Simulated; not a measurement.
# C2H5B2Na at 2 levels of theory: results, times and hardware

C2H5B2Na has 10 atoms, and is taken here as neutral and with spin multiplicity 1. A run at the r²SCAN-D4/def2-SVP level (96 basis functions) finished in 2.3 s, on 2 threads of an Arm Neoverse V1. Every run below took under ten seconds.

Neighbour distances include: Na–C 2.33 to 2.67 Å, Na–B 2.55 to 2.56 Å, C–C 1.54 Å, B–C 1.41 to 1.70 Å. Single points, computed with an electronic-structure code. Each run used 2 threads of an Arm Neoverse V1.

| Method | Basis | Energy (hartree) | Wall time | Notes |
| --- | --- | --- | --- | --- |
| r²SCAN-D4 | def2-SVP (96 functions) | −290.87217 | 2.3 s | no search from other starts |
| HF | STO-3G (34 functions) | −286.23594 | 0.14 s |  |

No cost ratio is given, since the runs differ in settings.

The r²SCAN-D4/def2-SVP run was launched with `dft run input.yaml --threads 2 --pin off --max-ram 4350MiB --events-out events.jsonl --progress --plain --runs-dir runs`.

Times are wall-clock times, each measured once on a shared host, where other jobs can slow it. The program was a development build of December 2026, and later builds may differ in speed. Unless noted, its times include a search for a lower state from other starts. The results hold for the settings shown, and need not be converged.
